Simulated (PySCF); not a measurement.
# C5H5FO2 at 2 levels of theory: results, times and hardware

C5H5FO2 (SMILES COC1=C(F)CC1=O) has 13 atoms, and is taken here as neutral and with spin multiplicity 1. A TDDFT calculation at the PBE0/def2-SVPD level (209 basis functions) needed 33 s in PySCF, on 1 thread of an Intel Xeon Platinum 8488C (Sapphire Rapids). Every run below took under a minute.

Neighbour distances: C–F 1.33 Å, C–O 1.20 to 1.42 Å, C–C 1.35 to 1.55 Å, C–H 1.09 Å. TDDFT calculations with polarisability, computed with PySCF 2.14.0 (with in-house routines). Settings: def2-SVPD (209 functions); density fitting. Each run used 1 thread of an Intel Xeon Platinum 8488C (Sapphire Rapids).

| Method | Lowest singlet excitation (eV) | HOMO–LUMO gap (eV) | Wall time | Notes |
| --- | --- | --- | --- | --- |
| OLYP | 3.98 | 3.74 | 57 s | 3 singlets; Tamm–Dancoff |
| PBE0 | 4.26 | 5.86 | 33 s | 6 singlets and 2 triplets |

No ratio is drawn from the two times, since the runs differ in settings.

Times are wall-clock times, each measured once on a shared host, where other jobs can slow it. Results belong to these settings; their convergence is not shown here.
